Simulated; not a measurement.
The cost of calculations on ZnSiH4SeO

ZnSiH4SeO (SMILES O[SiH2][Zn][SeH]) has 8 atoms, and is taken here as neutral and with spin multiplicity 1. A run at the CCSD(T)/def2-TZVPP level (241 basis functions) took 3.7 min, on 4 threads of an Arm Neoverse V2. Every run below took under five minutes.

Neighbour distances include: Zn–Se 2.31 Å, Zn–Si 2.37 Å, Si–O 1.66 Å, Se–H 1.47 Å. Single points, run with an electronic-structure code. Each one ran with 4 threads of an Arm Neoverse V2.

Method      Basis                       Energy (hartree)  Correlation energy (hartree)  HOMO–LUMO gap (eV)  Dipole (D)  Wall time  Notes
LDA         def2-TZVPP (241 functions)  −4540.16329       –                             3.70                –           1.6 s
revPBE-D4   def2-TZVPP (241 functions)  −4547.80786       –                             3.81                –           2.4 s
B97M-V      def2-TZVPP (241 functions)  −4547.30386       –                             4.12                –           11 s
r²SCAN-D4   def2-TZVPP (241 functions)  −4548.11061       –                             4.26                2.39        6.0 s      also forces
HSE06-D4    def2-TZVPP (241 functions)  −4547.45745       –                             4.84                –           4.6 s
PBE0-D4     def2-TZVPP (241 functions)  −4547.46641       –                             5.60                –           4.3 s
r²SCAN0-D4  def2-TZVPP (241 functions)  −4548.05035       –                             5.90                –           7.5 s
B2PLYP      def2-TZVPP (241 functions)  −4547.36802       –                             –                   –           7.0 s      24 frozen orbitals
MP2         def2-QZVPP (436 functions)  −4545.51547       −1.51117                      –                   –           23 s       24 frozen orbitals
RPA@PBE     def2-TZVPP (241 functions)  −4545.46902       −1.65107                      –                   –           6.0 s      24 frozen orbitals
CCSD(T)     def2-TZVPP (241 functions)  −4545.06113       −1.15848                      –                   –           3.7 min    24 frozen orbitals

With matching settings and hardware, B2PLYP/def2-TZVPP took about 4.4 times as long as LDA/def2-TZVPP, RPA@PBE/def2-TZVPP about 3.7 times and CCSD(T)/def2-TZVPP about 140 times. No ratio to LDA/def2-TZVPP is drawn for r²SCAN-D4/def2-TZVPP or MP2/def2-QZVPP, since the runs differ in settings.

The CCSD(T)/def2-TZVPP run was launched with:
    dft run in.yaml --threads 4 --pin off --events-out ev --progress --plain --max-ram 10444MiB

Each time is the wall time of a single run on a host shared with other jobs, which makes it rough. The program was a development build of December 2026, and later builds may differ in speed. Unless noted, its times include a search for a lower state from other starts. Results belong to these settings; their convergence is not shown here.
